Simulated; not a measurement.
# The cost of calculations on CH4F2S

CH4F2S (SMILES FCF.S) has 8 atoms, and is taken here as neutral and with spin multiplicity 1. A run at the CCSD(T)/def2-TZVPPD level (236 basis functions) finished in 45 s, on 4 threads of an Intel Xeon Platinum 8581C (Emerald Rapids). Every run below took under a minute.

Neighbour distances: C–F 1.35 Å, S–H 1.34 Å, C–H 1.09 Å. No bond of normal length joins H2S and CH2F2, which come within 2.76 Å. Single points, computed with an electronic-structure code. Each one ran with 4 threads of an Intel Xeon Platinum 8581C (Emerald Rapids).

| Method | Basis | Energy (hartree) | Correlation energy (hartree) | HOMO–LUMO gap (eV) | Wall time | Notes |
| --- | --- | --- | --- | --- | --- | --- |
| BLYP-D4 | def2-TZVPPD (236 functions) | −638.47223 | – | – | 1.2 s |  |
| PBE-D4 | def2-TZVPPD (236 functions) | −638.08953 | – | – | 1.0 s |  |
| B97M-V | def2-TZVPPD (236 functions) | −638.32605 | – | – | 3.3 s |  |
| r²SCAN-D4 | def2-TZVPPD (236 functions) | −638.36693 | – | – | 1.6 s |  |
| HF | STO-3G (28 functions) | −628.93624 | – | – | 0.10 s |  |
| HSE06-D4 | def2-TZVPPD (236 functions) | −638.10775 | – | – | 1.6 s |  |
| PBE0-D4 | def2-TZVPPD (236 functions) | −638.12584 | – | 7.65 | 1.4 s |  |
| ωB97M-V | def2-TZVPPD (236 functions) | −638.40410 | – | – | 3.5 s |  |
| B2PLYP | def2-TZVPPD (236 functions) | −638.23384 | – | – | 2.7 s | 8 frozen orbitals |
| MP2 | def2-QZVPPD (406 functions) | −637.68071 | −0.94125 | – | 8.5 s | 8 frozen orbitals |
| CCSD(T) | def2-TZVPPD (236 functions) | −637.65360 | −0.93483 | – | 45 s | 8 frozen orbitals |

On like hardware and at like settings, ωB97M-V/def2-TZVPPD took about 3.5 times as long as PBE-D4/def2-TZVPPD, B2PLYP/def2-TZVPPD about 2.7 times and CCSD(T)/def2-TZVPPD about 45 times. No ratio to PBE-D4/def2-TZVPPD is drawn for MP2/def2-QZVPPD, since the runs differ in settings.

The CCSD(T)/def2-TZVPPD run was launched with `dft run in.yaml --threads 4 --pin off --events-out ev --progress --plain --max-ram 9574MiB`.

Times are wall-clock times, each measured once on a host shared with other jobs, which makes it rough. The times of the program are those of a development build of December 2026. Unless noted, its times include a search for a lower state from other starts. Results belong to these settings; their convergence is not shown here.
